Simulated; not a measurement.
# BSnH2O2 at 2 levels of theory: results, times and hardware

BSnH2O2 has 6 atoms, and is taken here with a charge of −1 and with spin multiplicity 1. A run at the r²SCAN-D4/def2-SVPD level (114 basis functions) needed 2.1 s, on 2 threads of an Arm Neoverse V1.

Neighbour distances: Sn–O 1.87 Å, B–O 1.23 Å, O–H 1.01 Å. No bond of normal length joins BHO, SnO and H, which come within 1.48 Å. Single points, computed with an electronic-structure code. Each one ran with 2 threads of an Arm Neoverse V1.
- r²SCAN-D4 (def2-SVPD, 114 functions; no search from other starts; core potential): 2.1 s; energy −390.67531 hartree
- HF (STO-3G, 44 functions): 0.39 s; energy −6136.18443 hartree

No ratio is drawn from the two times, since the runs differ in settings.

The r²SCAN-D4/def2-SVPD run was launched with `dft run input.yaml --threads 2 --pin off --max-ram 4350MiB --events-out events.jsonl --progress --plain --runs-dir runs`.

Times are wall-clock times, each measured once on a shared host, where other jobs can slow it. The times of the program are those of a development build of December 2026. Unless noted, its times include a search for a lower state from other starts. Results belong to these settings; their convergence is not shown here.
